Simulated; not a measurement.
C2H5LiN: results and run times by method

C2H5LiN has 9 atoms, and is taken here with a charge of +1 and with spin multiplicity 1. A run at the CCSD(T)/def2-TZVPP level (182 basis functions) took 25 s, on 2 threads of an AMD EPYC 9R14 (Zen 4). Every run below took under a minute.

Neighbour distances include: C–C 1.27 Å, Li–N 1.99 Å, Li–C 2.10 Å, N–H 1.02 Å. Single points, run with an electronic-structure code. Settings: def2-TZVPP (182 functions). Each one ran with 2 threads of an AMD EPYC 9R14 (Zen 4).

Method     Energy (hartree)  Correlation energy (hartree)  HOMO–LUMO gap (eV)  Wall time  Notes
PBE-D4     −141.06730        –                             –                   1.1 s
r²SCAN-D4  −141.17870        –                             –                   1.7 s
B3LYP-D4   −141.29215        –                             –                   1.4 s
PBE0-D4    −141.08382        –                             5.70                1.3 s
ωB97M-V    −141.20082        –                             –                   4.2 s
CCSD(T)    −140.97633        −0.61052                      –                   25 s       3 frozen orbitals

With matching settings and hardware, r²SCAN-D4 took about 1.5 times as long as PBE-D4, ωB97M-V about 3.7 times and CCSD(T) about 21 times.

The CCSD(T) run was launched with:
    dft run in.yaml --threads 2 --pin off --events-out ev --progress --plain --max-ram 4352MiB

Each time is the wall time of a single run on a shared host, where other jobs can slow it. The times of the program are those of a development build of December 2026. Unless noted, its times include a search for a lower state from other starts. The results hold for the settings shown, and need not be converged.
